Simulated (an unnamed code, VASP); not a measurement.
# GeTeS4: results and run times by method

The system is a crystal of composition GeTeS4. A relaxation of cell and atoms at the r²SCAN+rVV10 level (6 atoms, 4×4×6 k mesh) needed 21 min in VASP, with 1 MPI rank on an Intel Xeon.

Starting cell: 6 atoms, space group Cmmm, edges of 6.052, 6.052 and 3.642 Å, angles of 90°, 90° and 90.8°, 22.23 Å³ per atom. Relaxation of cell and atoms, computed with VASP 6.6.1. Settings: plane waves to 550 eV with PAW (Ge_d, S, Te); a 4×4×6 k mesh; no spin polarisation. r²SCAN+rVV10 took 21 min with 1 MPI rank on an Intel Xeon. Result: relaxed volume 22.34 Å³/atom, no gap.

The time of r²SCAN+rVV10 includes a first relaxation with PBE, which took 5.0 min.

Starting cell: 6 atoms, space group Cmmm, edges of 6.340, 6.340 and 4.248 Å, angles of 90°, 90° and 91.4°, 28.45 Å³ per atom. Relaxation of cell and atoms, computed with the unnamed code. Settings: plane waves to 420 eV with PAW; a 4×4×6 k mesh; no spin polarisation; PBEsol. Result: relaxed volume 22.23 Å³/atom, no gap.

Each step of the r²SCAN+rVV10 run was launched with `mpirun -np 1 vasp_std > vasp.out`.

Each time is the wall time of a single run on a host shared with other jobs, which makes it rough. The unnamed code was a development build of December 2026. The results hold for the settings shown, and need not be converged.
